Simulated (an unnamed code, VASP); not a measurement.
# What PBE and HSE06 cost for InGa2P3

The system is a crystal of composition InGa2P3. A run at the HSE06 level (6 atoms, 6×6×2 k mesh) finished in 50 s in the unnamed code, on one NVIDIA H100 GPU and 2 threads of an AMD EPYC 7R13 (Zen 3).

Cell: 6 atoms, space group P3m1, edges of 3.960, 3.960 and 9.740 Å, angles of 90°, 90° and 120°, 22.05 Å³ per atom. Single points with forces, stress and bands on a path, computed with the unnamed code. Settings: no spin polarisation.
- PBE (plane waves to 420 eV with PAW; 12×12×4 mesh): 18 s on 2 threads of an AMD EPYC 7R13 (Zen 3); gap 0.96 eV, pressure 2.1 GPa, largest force 0.043 eV/Å
- r²SCAN (plane waves to 500 eV with PAW; 12×12×4 mesh): 27 s on 2 threads of an AMD EPYC 7R13 (Zen 3); gap 1.41 eV, pressure 0.0 GPa, largest force 0.003 eV/Å
- HSE06 (plane waves to 420 eV with PAW; 6×6×2 mesh): 50 s on one NVIDIA H100 GPU and 2 threads of an AMD EPYC 7R13 (Zen 3); gap 1.82 eV, pressure 0.3 GPa, largest force 0.086 eV/Å
- PBE0 (plane waves to 420 eV with PAW; 6×6×2 mesh): 44 s on one NVIDIA H100 GPU and 2 threads of an AMD EPYC 7R13 (Zen 3); gap 2.45 eV, pressure 0.0 GPa, largest force 0.089 eV/Å

No ratio to PBE is drawn for r²SCAN, HSE06 or PBE0, since the runs differ in hardware or settings.

Starting cell: 6 atoms, space group P3m1, edges of 3.998, 3.998 and 9.837 Å, angles of 90°, 90° and 120°, 22.70 Å³ per atom. Relaxation of cell and atoms, computed with VASP 6.6.1. Settings: plane waves to 600 eV with PAW (Ga_d, In_d, P); a 6×6×2 k mesh; no spin polarisation; r²SCAN with 1 MPI rank on a virtual AMD Turin. Result: relaxed volume 22.02 Å³/atom, gap 1.40 eV.

Each step of the r²SCAN (VASP) run was launched with `mpirun -np 1 vasp_std > vasp.out`.

Each time is the wall time of a single run on a host shared with other jobs, which makes it rough. Other jobs may have used the GPU too. The unnamed code was a development build of December 2026, and later builds may differ in speed. Gaps are read on the k mesh, which can miss the band edges. Results belong to these settings; their convergence is not shown here.
